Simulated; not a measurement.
# What PBE and CCSD(T) cost for C2H6BN

C2H6BN (SMILES B=C(C)N) has 10 atoms, and is taken here as neutral and with spin multiplicity 1. A run at the CCSD(T)/def2-TZVPP level (208 basis functions) needed 84 s, on 2 threads of an Arm Neoverse V1. Every run below took under five minutes.

Neighbour distances include: C–N 1.40 Å, C–C 1.51 Å, B–C 1.39 Å, N–H 1.01 Å. Single points, computed with an electronic-structure code. Settings: def2-TZVPP (208 functions). Each one ran with 2 threads of an Arm Neoverse V1.

| Method | Energy (hartree) | Correlation energy (hartree) | HOMO–LUMO gap (eV) | Wall time | Notes |
| --- | --- | --- | --- | --- | --- |
| PBE-D4 | −159.18597 | – | – | 3.0 s |  |
| r²SCAN-D4 | −159.30125 | – | – | 5.5 s |  |
| B3LYP-D4 | −159.42313 | – | – | 2.8 s |  |
| PBE0-D4 | −159.20503 | – | 3.88 | 2.8 s |  |
| ωB97M-V | −159.32010 | – | – | 10 s |  |
| CCSD(T) | −159.04498 | −0.70822 | – | 84 s | 4 frozen orbitals |

At the same numerical settings on the same kind of machine, r²SCAN-D4 took about 1.9 times as long as PBE-D4, ωB97M-V about 3.4 times and CCSD(T) about 28 times.

The CCSD(T) run was launched with `dft run in.yaml --threads 2 --pin off --events-out ev --progress --plain --max-ram 4352MiB`.

Times are wall-clock times, each measured once on a host shared with other jobs, which makes it rough. The program was a development build of December 2026, and later builds may differ in speed. Unless noted, its times include a search for a lower state from other starts. Results belong to these settings; their convergence is not shown here.
